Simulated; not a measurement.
# C5H7BO at 3 levels of theory: results, times and hardware

C5H7BO (SMILES Bc1ccoc1C) has 14 atoms, and is taken here as neutral and with spin multiplicity 1. A run at the CCSD(T)/def2-SVP level (133 basis functions) needed 36 s, on 2 threads of an Arm Neoverse V1.

Neighbour distances include: C–O 1.35 to 1.37 Å, C–C 1.36 to 1.48 Å, B–C 1.52 Å, C–H 1.09 to 1.10 Å. Single points, computed with an electronic-structure code. Each run used 2 threads of an Arm Neoverse V1.

| Method | Basis | Energy (hartree) | Correlation energy (hartree) | Wall time | Notes |
| --- | --- | --- | --- | --- | --- |
| MP2 | def2-TZVPP (315 functions) | −294.17573 | −1.13393 | 13 s | 7 frozen orbitals |
| CCSD(T) | def2-SVP (133 functions) | −293.72840 | −1.01458 | 36 s | 7 frozen orbitals |

No cost ratio is given, since the runs differ in settings.

Another geometry was used too. Neighbour distances include: C–O 1.34 to 1.35 Å, C–C 1.35 to 1.49 Å, B–C 1.52 Å, C–H 1.07 to 1.09 Å. Single point, run with an electronic-structure code. Settings: def2-SVP (133 functions); no search from other starts. r²SCAN-D4 took 3.3 s on 2 threads of an Arm Neoverse V1. Result: energy −294.39552 hartree, HOMO–LUMO gap 3.64 eV.

The CCSD(T)/def2-SVP run was launched with `dft run input.yaml --threads 2 --pin off --max-ram 5220MiB --events-out events.jsonl --progress --plain --runs-dir runs`.

Each time is the wall time of a single run on a host shared with other jobs, which makes it rough. The program was a development build of December 2026, and later builds may differ in speed. Unless noted, its times include a search for a lower state from other starts. The results hold for the settings shown, and need not be converged.
